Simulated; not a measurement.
# What PBEsol and HSE06 cost for Ba7Ti8CrO24

The system is a supercell of composition Ba7Ti8CrO24 with a charge of +4 per cell. A run at the HSE06 level (40 atoms, 1×1×1 shifted k mesh) finished in 11 s, on one NVIDIA GB200 GPU and 8 threads of an Arm Neoverse V2.

Cell: 40 atoms, edges of 7.940 Å, angles of 90°, 12.52 Å³ per atom. Single point with forces, populations and analysis of states, computed with an electronic-structure code. Settings: plane waves to 420 eV with PAW; a 1×1×1 shifted k mesh; no spin polarisation; symmetry off. HSE06 took 11 s on one NVIDIA GB200 GPU and 8 threads of an Arm Neoverse V2. Result: gap 0.42 eV, largest force 0.732 eV/Å.

The forces show that the atoms are well away from equilibrium.

Starting cell: 40 atoms, edges of 7.940 Å, angles of 90°, 12.52 Å³ per atom. Its atoms' positions may differ from those above. Relaxation of the atoms, computed with an electronic-structure code. Further output: populations. Settings: plane waves to 420 eV with PAW; a 1×1×1 shifted k mesh; no spin polarisation; symmetry off. PBEsol took 14 s on one NVIDIA GB200 GPU and 8 threads of an Arm Neoverse V2. Result: gap 0.06 eV.

The HSE06 run was launched with `dft run in.yaml --threads 8 --pin off --max-ram 118750MiB --runs-dir r --events-out ev --progress --plain --backend cuda --devices 0, --max-vram 170GiB`.

Times are wall-clock times, each measured once on a shared host, where other jobs can slow it. Other jobs may have used the GPU too. The times of the program are those of a development build of December 2026. Gaps lie between the cell's highest filled and lowest empty level on the k mesh. The 1×1×1 mesh is coarse, and a denser one would cost more. The results hold for the settings shown, and need not be converged.
